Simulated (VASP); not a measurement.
# KTiNi4: results and run times by method

The system is a crystal of composition KTiNi4. A run at the r²SCAN level (6 atoms, 8×8×8 k mesh) finished in 11 min in VASP, with 1 MPI rank on an AMD EPYC (Zen 5).

Cell: 6 atoms, space group F-43m, edges of 4.952 Å, angles of 60°, 14.32 Å³ per atom. Single points with forces and stress, run with VASP 6.6.1. Settings: an 8×8×8 k mesh; no spin polarisation.
- PBE (plane waves to 600 eV with PAW (K_sv, Ni, Ti_sv)): 1.7 min with 1 MPI rank on an Intel Xeon (Emerald Rapids); no gap, pressure 0.3 GPa, largest force 0.018 eV/Å
- r²SCAN (plane waves to 660 eV with PAW (K_sv, Ni, Ti_sv)): 11 min with 1 MPI rank on an AMD EPYC (Zen 5); no gap, pressure −3.6 GPa, largest force 0.063 eV/Å

No ratio is drawn from the two times, since the runs differ in hardware and settings. The time of r²SCAN includes a first step with PBE, which took 2.4 min.

Each step of the r²SCAN run was launched with `mpirun -np 1 vasp_std > vasp.out`.

Times are wall-clock times, each measured once on a host shared with other jobs, which makes it rough. The results hold for the settings shown, and need not be converged.
